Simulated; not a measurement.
Timings for C6H24Ga3N3: PBE, RPA@PBE and more

C6H24Ga3N3 has 36 atoms, and is taken here as neutral and with spin multiplicity 1. A run at the RPA@PBE/def2-TZVP level (567 basis functions) took 8.0 s, on one NVIDIA H100 GPU and 2 threads of an AMD EPYC 7R13 (Zen 3), building on an earlier run. Every run below took under ten seconds.

Neighbour distances: Ga–N 2.03 to 2.04 Å, Ga–C 1.99 to 2.00 Å, N–H 1.03 Å, C–H 1.11 Å. Single points, run with an electronic-structure code. Settings: def2-TZVP (567 functions). Hardware for each run: one NVIDIA H100 GPU and 2 threads of an AMD EPYC 7R13 (Zen 3).

Method        Energy (hartree)  Correlation energy (hartree)  HOMO–LUMO gap (eV)  Dipole (D)  Wall time  Notes
LDA           −6169.50468       –                             4.97                –           4.8 s      no search from other starts; density fitting; started from an earlier run
PBE-D4        −6180.86139       –                             5.01                –           6.5 s      no search from other starts; density fitting; started from an earlier run
B97M-V        −6181.13082       –                             5.35                –           8.0 s      no search from other starts; density fitting; started from an earlier run
r²SCAN-D4     −6182.00640       –                             5.76                1.08        7.5 s      no search from other starts; density fitting; started from an earlier run; also forces
B3LYP-D3(BJ)  −6182.49490       –                             –                   –           3.8 s      density fitting
PBE0-D4       −6181.04333       –                             7.01                1.08        6.0 s      no search from other starts; density fitting; started from an earlier run; also forces
r²SCAN0-D4    −6181.89027       –                             7.49                –           6.5 s      no search from other starts; density fitting; started from an earlier run
MP2           −6177.02309       −2.41550                      –                   –           7.5 s      36 frozen orbitals; no search from other starts; started from an earlier run
RPA@PBE       −6178.31999       −3.88762                      –                   –           8.0 s      36 frozen orbitals; no search from other starts; started from an earlier run

No ratio to PBE-D4 is drawn for the higher levels, because of different settings or a start from an earlier run.

The RPA@PBE run was launched with:
    dft run in.yaml --threads 2 --pin off --events-out ev --progress --plain --max-ram 32768MiB --backend cuda --devices 0, --max-vram 18GiB

Times are wall-clock times, each measured once on a shared host, where other jobs can slow it. Other jobs may have used the GPU too. The times of the program are those of a development build of December 2026. Unless noted, its times include a search for a lower state from other starts. The results hold for the settings shown, and need not be converged.
